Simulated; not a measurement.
# What LDA and CCSD(T) cost for GaBH4SeS

GaBH4SeS (SMILES [SH][GaH][BH][SeH]) has 8 atoms, and is taken here as neutral and with spin multiplicity 1. A run at the CCSD(T)/def2-TZVPP level (225 basis functions) took 2.8 min, on 4 threads of an Arm Neoverse V2. Every run below took under five minutes.

Neighbour distances include: Ga–S 2.21 Å, B–Se 1.90 Å, Ga–B 2.08 Å, Se–H 1.47 Å. Single points, computed with an electronic-structure code. Each run used 4 threads of an Arm Neoverse V2.

| Method | Basis | Energy (hartree) | Correlation energy (hartree) | HOMO–LUMO gap (eV) | Dipole (D) | Wall time | Notes |
| --- | --- | --- | --- | --- | --- | --- | --- |
| LDA | def2-TZVPP (225 functions) | −4743.78482 | – | 3.40 | – | 1.4 s |  |
| revPBE-D4 | def2-TZVPP (225 functions) | −4751.51654 | – | 3.52 | – | 2.4 s |  |
| B97M-V | def2-TZVPP (225 functions) | −4751.02100 | – | 4.02 | – | 12 s |  |
| r²SCAN-D4 | def2-TZVPP (225 functions) | −4751.85105 | – | 3.96 | 1.57 | 6.0 s | also forces |
| HSE06-D4 | def2-TZVPP (225 functions) | −4751.20087 | – | 4.68 | – | 4.4 s |  |
| PBE0-D4 | def2-TZVPP (225 functions) | −4751.20821 | – | 5.46 | – | 4.1 s |  |
| r²SCAN0-D4 | def2-TZVPP (225 functions) | −4751.81174 | – | 5.75 | – | 7.5 s |  |
| B2PLYP | def2-TZVPP (225 functions) | −4751.01427 | – | – | – | 6.5 s | 24 frozen orbitals |
| MP2 | def2-QZVPP (425 functions) | −4749.15132 | −1.35257 | – | – | 24 s | 24 frozen orbitals |
| RPA@PBE | def2-TZVPP (225 functions) | −4748.89638 | −1.27096 | – | – | 4.9 s | 24 frozen orbitals |
| CCSD(T) | def2-TZVPP (225 functions) | −4748.54981 | −0.85053 | – | – | 2.8 min | 24 frozen orbitals |

With matching settings and hardware, B2PLYP/def2-TZVPP took about 4.6 times as long as LDA/def2-TZVPP, RPA@PBE/def2-TZVPP about 3.4 times and CCSD(T)/def2-TZVPP about 120 times. No ratio to LDA/def2-TZVPP is drawn for r²SCAN-D4/def2-TZVPP or MP2/def2-QZVPP, since the runs differ in settings.

The CCSD(T)/def2-TZVPP run was launched with `dft run in.yaml --threads 4 --pin off --events-out ev --progress --plain --max-ram 10444MiB`.

Each time is the wall time of a single run on a host shared with other jobs, which makes it rough. The program was a development build of December 2026, and later builds may differ in speed. Unless noted, its times include a search for a lower state from other starts. The results hold for the settings shown, and need not be converged.
